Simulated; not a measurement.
# AlAsH2 at 12 levels of theory: results, times and hardware

AlAsH2 has 4 atoms, and is taken here as neutral and with spin multiplicity 1. A run at the CCSDTQ/cc-pVDZ level (55 basis functions) finished in 4.4 s, on one NVIDIA H100 GPU and 2 threads of an AMD EPYC 7R13 (Zen 3).

Neighbour distances: Al–As 2.22 Å, As–H 1.57 Å, Al–H 1.58 Å. Single points, computed with an electronic-structure code.

| Method | Basis | Energy (hartree) | Correlation energy (hartree) | HOMO–LUMO gap (eV) | Wall time | Hardware | Notes |
| --- | --- | --- | --- | --- | --- | --- | --- |
| PBE | cc-pVDZ (55 functions) | −2478.96868 | – | 2.65 | 0.92 s | 1 thread, AMD EPYC 7R13 (Zen 3) |  |
| r²SCAN | cc-pVDZ (55 functions) | −2479.40442 | – | – | 1.6 s | 1 thread, AMD EPYC 7R13 (Zen 3) |  |
| HF | cc-pVDZ (55 functions) | −2477.21658 | – | – | 1.2 s | 1 thread, AMD EPYC 7R13 (Zen 3) | unrestricted |
| B3LYP | cc-pVDZ (55 functions) | −2479.50831 | – | – | 1.2 s | 1 thread, AMD EPYC 7R13 (Zen 3) |  |
| PBE0 | cc-pVDZ (55 functions) | −2479.05665 | – | 4.24 | 1.1 s | 1 thread, AMD EPYC 7R13 (Zen 3) |  |
| ωB97M-V | cc-pVDZ (55 functions) | −2479.29581 | – | 7.79 | 4.3 s | 1 thread, AMD EPYC 7R13 (Zen 3) |  |
| B2PLYP | cc-pVDZ (55 functions) | −2478.89870 | – | – | 1.6 s | 1 thread, AMD EPYC 7R13 (Zen 3) | 19 frozen orbitals |
| RPA@PBE | cc-pVDZ (55 functions) | −2477.51340 | −0.32187 | – | 1.4 s | 1 thread, AMD EPYC 7R13 (Zen 3) | 19 frozen orbitals |
| CCSD(T) | cc-pVDZ (55 functions) | −2477.42228 | −0.20569 | – | 0.88 s | 1 thread, AMD EPYC 7R13 (Zen 3) | 19 frozen orbitals |
| CCSD(T) | cc-pVTZ (105 functions) | −2477.55007 | −0.24977 | – | 3.0 s | 1 thread, AMD EPYC 7R13 (Zen 3) | 19 frozen orbitals |
| BCCD(T) | cc-pVDZ (55 functions) | −2477.42223 | −0.20564 | – | 1.0 s | 1 thread, AMD EPYC 7R13 (Zen 3) | 19 frozen orbitals |
| CCSDT(Q) | cc-pVDZ (55 functions) | −2477.42406 | −0.20747 | – | 4.3 s | 1 thread, AMD EPYC 7R13 (Zen 3) | 19 frozen orbitals |
| CCSDTQ | cc-pVDZ (55 functions) | −2477.42402 | −0.20744 | – | 4.4 s | 1 × NVIDIA H100 + 2 threads, AMD EPYC 7R13 (Zen 3) | 19 frozen orbitals |

At the same numerical settings on the same kind of machine, RPA@PBE/cc-pVDZ took about 0.87 times as long as r²SCAN/cc-pVDZ, BCCD(T)/cc-pVDZ about 0.64 times and CCSDT(Q)/cc-pVDZ about 2.8 times. A ratio under one can come from fewer iterations or a quieter host. No ratio to r²SCAN/cc-pVDZ is drawn for CCSD(T)/cc-pVDZ, CCSD(T)/cc-pVTZ or CCSDTQ/cc-pVDZ, because of different hardware or settings or a very short run. CCSDTQ/cc-pVDZ lies 1.74 millihartree below CCSD(T)/cc-pVDZ.

The CCSDTQ/cc-pVDZ run was launched with `dft run in.yaml --threads 2 --pin off --events-out ev --progress --plain --max-ram 15360MiB --backend cuda --devices 0, --max-vram 18GiB`.

Times are wall-clock times, each measured once on a host shared with other jobs, which makes it rough. Other jobs may have used the GPU too. The program was a development build of December 2026, and later builds may differ in speed. Unless noted, its times include a search for a lower state from other starts. Results belong to these settings; their convergence is not shown here.
